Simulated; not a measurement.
# Timings for GaAlO3: PBE, HSE06 and more

The system is a crystal of composition GaAlO3. A run at the HSE06 level (10 atoms, 4×4×4 k mesh) took 94 s, on 4 threads of an Arm Neoverse V1. Every run below took under five minutes.

Cell: 10 atoms, space group R-3, edges of 5.233 Å, angles of 55.4°, 9.06 Å³ per atom. Single points with forces, stress and bands on a path, run with an electronic-structure code. Settings: no spin polarisation. Each run used 4 threads of an Arm Neoverse V1.

| Method | Basis | k mesh | Gap (eV) | Pressure (GPa) | Largest force (eV/Å) | Wall time | Notes |
| --- | --- | --- | --- | --- | --- | --- | --- |
| PBE | PAW, 420 eV | 6×6×6 | 4.23 | 8.5 | 0.134 | 4.9 s |  |
| r²SCAN | PAW, 500 eV | 6×6×6 | 4.99 | 0.0 | 0.001 | 8.4 s | also fields on a grid |
| HSE06 | PAW, 420 eV | 4×4×4 | 6.10 | −0.6 | 0.025 | 94 s |  |
| PBE0 | PAW, 420 eV | 4×4×4 | 6.83 | −0.7 | 0.020 | 95 s |  |

No ratio to PBE is drawn for r²SCAN, HSE06 or PBE0, since the runs differ in settings.

Starting cell: 10 atoms, space group R-3, edges of 5.296 Å, angles of 55.5°, 9.40 Å³ per atom. Relaxations of cell and atoms, computed with an electronic-structure code. Settings: a 6×6×6 k mesh; no spin polarisation. Hardware for each run: 4 threads of an Arm Neoverse V1.

| Method | Basis | Relaxed volume (Å³/atom) | Gap (eV) | Wall time |
| --- | --- | --- | --- | --- |
| PBEsol | PAW, 420 eV | 9.12 | 4.06 | 22 s |
| r²SCAN | PAW, 500 eV | 9.06 | 4.99 | 39 s |

No ratio is drawn from the two times, since the runs differ in settings.

The HSE06 run was launched with `dft run input.yaml --threads 4 --pin off --max-ram 6451MiB --backend cpu --events-out ev --progress --plain --runs-dir out`.

Each time is the wall time of a single run on a host shared with other jobs, which makes it rough. The program was a development build of December 2026, and later builds may differ in speed. Gaps are read on the k mesh, which can miss the band edges. The results hold for the settings shown, and need not be converged.
